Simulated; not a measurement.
# C2H5BN: results and run times by method

C2H5BN has 9 atoms, and is taken here with a charge of −1 and with spin multiplicity 1. A run at the CCSD(T)/def2-TZVPPD level (233 basis functions) needed 7.7 min, on 2 threads of an Arm Neoverse V1. Every run below took under ten minutes.

Neighbour distances include: C–N 1.25 Å, C–C 1.30 Å, B–C 1.64 Å, N–H 1.02 Å. Single points, run with an electronic-structure code. Settings: def2-TZVPPD (233 functions). Each one ran with 2 threads of an Arm Neoverse V1.

| Method | Energy (hartree) | Correlation energy (hartree) | HOMO–LUMO gap (eV) | Wall time | Notes |
| --- | --- | --- | --- | --- | --- |
| PBE-D4 | −158.66004 | – | – | 3.0 s |  |
| r²SCAN-D4 | −158.77038 | – | – | 5.5 s |  |
| B3LYP-D4 | −158.89102 | – | – | 3.7 s |  |
| PBE0-D4 | −158.66995 | – | 5.04 | 3.5 s |  |
| ωB97M-V | −158.78951 | – | – | 13 s |  |
| CCSD(T) | −158.51207 | −0.72281 | – | 7.7 min | 4 frozen orbitals |

On like hardware and at like settings, r²SCAN-D4 took about 1.9 times as long as PBE-D4, ωB97M-V about 4.2 times and CCSD(T) about 160 times.

The CCSD(T) run was launched with `dft run in.yaml --threads 2 --pin off --events-out ev --progress --plain --max-ram 4352MiB`.

Each time is the wall time of a single run on a shared host, where other jobs can slow it. The program was a development build of December 2026, and later builds may differ in speed. Unless noted, its times include a search for a lower state from other starts. The results hold for the settings shown, and need not be converged.
